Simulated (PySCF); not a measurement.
# CH6NSi2 at 2 levels of theory: results, times and hardware

CH6NSi2 (SMILES [SiH3]C#[N+][SiH3]) has 10 atoms, and is taken here with a charge of +1 and with spin multiplicity 1. A run at the B3LYP-D3(BJ)/def2-TZVP level (172 basis functions) needed 17 s in PySCF, on 1 thread of an Intel Xeon at 2.5 GHz. Every run below took under a minute.

Neighbour distances: Si–N 1.82 Å, Si–C 1.93 Å, C–N 1.15 Å, Si–H 1.46 Å. Single points, computed with PySCF 2.14.0 (with in-house routines). Settings: def2-TZVP (172 functions); density fitting. Each one ran with 1 thread of an Intel Xeon at 2.5 GHz.
- B3LYP-D3(BJ): 17 s; energy −675.29826 hartree, HOMO–LUMO gap 7.89 eV
- TPSSh: 45 s; energy −675.28866 hartree, HOMO–LUMO gap 7.26 eV

No ratio is drawn from the two times, since the runs differ in settings.

Times are wall-clock times, each measured once on a host shared with other jobs, which makes it rough. The results hold for the settings shown, and need not be converged.
